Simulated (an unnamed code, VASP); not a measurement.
# The cost of calculations on Ba2LuRuO6

The system is a disordered cell of composition Ba2LuRuO6. A run at the r²SCAN level (10 atoms, 3×3×4 shifted k mesh) needed 11 min in VASP, with 1 MPI rank on an AMD EPYC 9R14 (Zen 4).

Cell: 10 atoms, edges of 5.454 Å, angles of 90°, 16.23 Å³ per atom. Single point with forces, stress, DOS, Bader charges and populations, run with the unnamed code. Settings: plane waves to 420 eV with PAW; a 2×2×2 k mesh; spin-polarised; started from an earlier run; PBEsol on 8 threads of an Arm Neoverse V1. Result: no gap, pressure 2.3 GPa, largest force 2.111 eV/Å, net moment 2.25 μB.

The forces show that the atoms are well away from equilibrium.

Another structure of this composition: 10 atoms, edges of 5.576, 5.561 and 4.903 Å, angles of 91.6°, 85.7° and 86°, 15.12 Å³ per atom. Single point with forces, stress and fields on a grid, computed with VASP 6.6.1. Settings: plane waves to 580 eV with PAW (Ba_sv, Lu, O, Ru_pv); a 3×3×4 shifted k mesh; no spin polarisation. r²SCAN took 11 min with 1 MPI rank on an AMD EPYC 9R14 (Zen 4). Result: no gap, pressure 22.9 GPa, largest force 9.513 eV/Å.

The forces show that the atoms are well away from equilibrium. The time of r²SCAN includes a first step with PBE, which took 3.1 min.

Each step of the r²SCAN run was launched with `mpirun -np 1 vasp_std > vasp.out`.

Times are wall-clock times, each measured once on a host shared with other jobs, which makes it rough. The unnamed code was a development build of December 2026. The 2×2×2 mesh is coarse, and a denser one would cost more. Some runs may not have reached the lowest state. The results hold for the settings shown, and need not be converged.
